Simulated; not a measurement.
# Si4S8: results and run times by method

Si4S8 has 12 atoms, and is taken here with a charge of +1 and with spin multiplicity 2. A run at the PBE0-D4/def2-SVP level (216 basis functions) finished in 34 s, on 4 threads of an Arm Neoverse V1, building on an earlier run. Every run below took under a minute.

Neighbour distances: S–S 2.10 Å, Si–S 1.97 to 2.24 Å, Si–Si 2.28 to 2.61 Å. Single points, computed with an electronic-structure code. Settings: def2-SVP (216 functions); unrestricted; no search from other starts; started from an earlier run. Hardware for each run: 4 threads of an Arm Neoverse V1.

| Method | Energy (hartree) | Wall time | Notes |
| --- | --- | --- | --- |
| PBE-D4 | −4340.31589 | 19 s | also forces |
| r²SCAN-D4 | −4341.91445 | 47 s |  |
| PBE0-D4 | −4340.64734 | 34 s |  |

No ratio to PBE-D4 is drawn for r²SCAN-D4 or PBE0-D4, since the runs differ in settings.

The PBE0-D4 run was launched with `dft run in.yaml --threads 4 --pin off --events-out ev --progress --plain --max-ram 6963MiB`.

Times are wall-clock times, each measured once on a shared host, where other jobs can slow it. The program was a development build of December 2026, and later builds may differ in speed. Results belong to these settings; their convergence is not shown here.
